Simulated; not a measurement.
# Rb2TeO3: results and run times by method

The system is a periodic cell of composition Rb2TeO3. A run at the r²SCAN level (6 atoms, 6×6×4 k mesh) took 20 s, on 1 thread of an AMD EPYC 9R45 (Zen 5).

Starting cell: 6 atoms, space group P1, edges of 4.384, 5.584 and 6.718 Å, angles of 66.1°, 75.5° and 89.3°, 24.13 Å³ per atom. Relaxation of cell and atoms, computed with an electronic-structure code. Settings: plane waves to 420 eV with PAW; a 6×6×4 k mesh; no spin polarisation. PBE took 2.7 min on 1 thread of an AMD EPYC 9R45 (Zen 5). Result: relaxed volume 24.45 Å³/atom, gap 3.22 eV.

Another cell: 6 atoms, edges of 4.472, 5.489 and 6.955 Å, angles of 66.4°, 71° and 88.8°, 24.45 Å³ per atom. Single point with forces and stress, computed with an electronic-structure code. Settings: plane waves to 500 eV with PAW; a 6×6×4 k mesh; no spin polarisation. r²SCAN took 20 s on 1 thread of an AMD EPYC 9R45 (Zen 5). Result: gap 3.54 eV, pressure −2.2 GPa, largest force 0.663 eV/Å.

The forces show that the atoms are well away from equilibrium.

The r²SCAN run was launched with `dft run input.yaml --threads 1 --pin off --max-ram 2560MiB --backend cpu --events-out ev --progress --plain --runs-dir out`.

Each time is the wall time of a single run on a shared host, where other jobs can slow it. The program was a development build of December 2026, and later builds may differ in speed. Gaps are read on the k mesh, which can miss the band edges. Results belong to these settings; their convergence is not shown here.
